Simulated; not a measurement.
# C2B8: results and run times by method

C2B8 has 10 atoms, and is taken here as neutral and with spin multiplicity 1. A run at the CCSD(T)/def2-SVP level (140 basis functions) finished in 19 s, on 4 threads of an Arm Neoverse V1, building on an earlier run.

Neighbour distances: B–C 1.39 to 1.64 Å, B–B 1.54 to 1.91 Å. Single points, run with an electronic-structure code. Settings: no search from other starts. Each one ran with 4 threads of an Arm Neoverse V1.

| Method | Basis | Energy (hartree) | Correlation energy (hartree) | HOMO–LUMO gap (eV) | Dipole (D) | Wall time | Notes |
| --- | --- | --- | --- | --- | --- | --- | --- |
| LDA | def2-TZVP (310 functions) | −271.98892 | – | 2.01 | – | 2.2 s | started from an earlier run |
| PBE-D4 | def2-TZVP (310 functions) | −274.47719 | – | 2.04 | – | 3.7 s | started from an earlier run |
| r²SCAN-D4 | def2-TZVP (310 functions) | −274.70120 | – | 2.26 | – | 7.0 s | started from an earlier run |
| HF | aug-cc-pVDZ (230 functions) | −272.94117 | – | – | 2.48 | 6.0 s | also forces |
| HSE06-D4 | def2-TZVP (310 functions) | −274.48376 | – | 2.81 | 2.17 | 10 s | started from an earlier run; also forces |
| PBE0-D4 | def2-TZVP (310 functions) | −274.50138 | – | 3.56 | – | 7.5 s | started from an earlier run |
| ωB97X-V | def2-TZVP (310 functions) | −274.77254 | – | 7.44 | – | 16 s | started from an earlier run |
| MP2 | def2-TZVP (310 functions) | −274.04164 | −1.04596 | – | – | 6.5 s | 10 frozen orbitals; started from an earlier run |
| RPA@PBE | def2-TZVP (310 functions) | −274.58639 | −1.66892 | – | – | 11 s | 10 frozen orbitals; started from an earlier run |
| CCSD(T) | def2-SVP (140 functions) | −273.68038 | −0.97712 | – | – | 19 s | 10 frozen orbitals; started from an earlier run |

No ratio to PBE-D4/def2-TZVP is drawn for the higher levels, because of different settings or a start from an earlier run.

The CCSD(T)/def2-SVP run was launched with `dft run in.yaml --threads 4 --pin off --events-out ev --progress --plain --max-ram 4787MiB`.

Each time is the wall time of a single run on a host shared with other jobs, which makes it rough. The program was a development build of December 2026, and later builds may differ in speed. The results hold for the settings shown, and need not be converged.
